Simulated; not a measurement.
# AlNHS: results and run times by method

AlNHS has 4 atoms, and is taken here as neutral and with spin multiplicity 6, which need not be its ground state. A run at the CCSDT(Q)/cc-pVDZ level (55 basis functions) needed 2.7 min, on 1 thread of an Arm Neoverse N1. Every run below took under five minutes.

Neighbour distances: Al–S 2.12 Å, Al–N 1.85 Å, N–H 1.02 Å. Single points, computed with an electronic-structure code. Each one ran with 1 thread of an Arm Neoverse N1.

| Method | Basis | Energy (hartree) | Correlation energy (hartree) | Dipole (D) | Wall time | Notes |
| --- | --- | --- | --- | --- | --- | --- |
| PBE | cc-pVDZ (55 functions) | −695.36398 | – | – | 12 s | unrestricted |
| r²SCAN | cc-pVDZ (55 functions) | −695.66454 | – | 2.61 | 21 s | unrestricted; also forces |
| HF | cc-pVDZ (55 functions) | −694.33472 | – | – | 4.0 s | unrestricted |
| B3LYP | cc-pVDZ (55 functions) | −695.76822 | – | – | 12 s | unrestricted |
| HSE06 | cc-pVDZ (55 functions) | −695.40908 | – | – | 14 s | unrestricted |
| r²SCAN0 | cc-pVDZ (55 functions) | −695.65030 | – | – | 23 s | unrestricted |
| B2PLYP | cc-pVDZ (55 functions) | −695.42006 | – | – | 14 s | 11 frozen orbitals; unrestricted |
| MP2 | cc-pVDZ (55 functions) | −694.57420 | −0.23949 | – | 4.6 s | 11 frozen orbitals; unrestricted |
| RPA@PBE | cc-pVDZ (55 functions) | −694.78327 | −0.48818 | – | 17 s | 11 frozen orbitals; unrestricted |
| CCSD(T) | cc-pVDZ (55 functions) | −694.62683 | −0.29211 | – | 38 s | 11 frozen orbitals; unrestricted; also forces |
| CCSDT | 6-31G (37 functions) | −694.37618 | −0.14297 | – | 28 s | 11 frozen orbitals; restricted open-shell |
| CCSDT(Q) | cc-pVDZ (55 functions) | −694.62942 | −0.29469 | – | 2.7 min | 11 frozen orbitals; unrestricted |

No ratio to PBE/cc-pVDZ is drawn for the higher levels, because of different settings or searches for a lower state. CCSDT(Q)/cc-pVDZ lies 2.59 millihartree below CCSD(T)/cc-pVDZ. The T1 diagnostic reaches 0.054, so coupled cluster is less dependable here than usual.

The CCSDT(Q)/cc-pVDZ run was launched with `dft run in.yaml --threads 1 --pin off --events-out ev --progress --plain --max-ram 2393MiB`.

Times are wall-clock times, each measured once on a shared host, where other jobs can slow it. The times of the program are those of a development build of December 2026. Unless noted, its times include a search for a lower state from other starts. The results hold for the settings shown, and need not be converged.
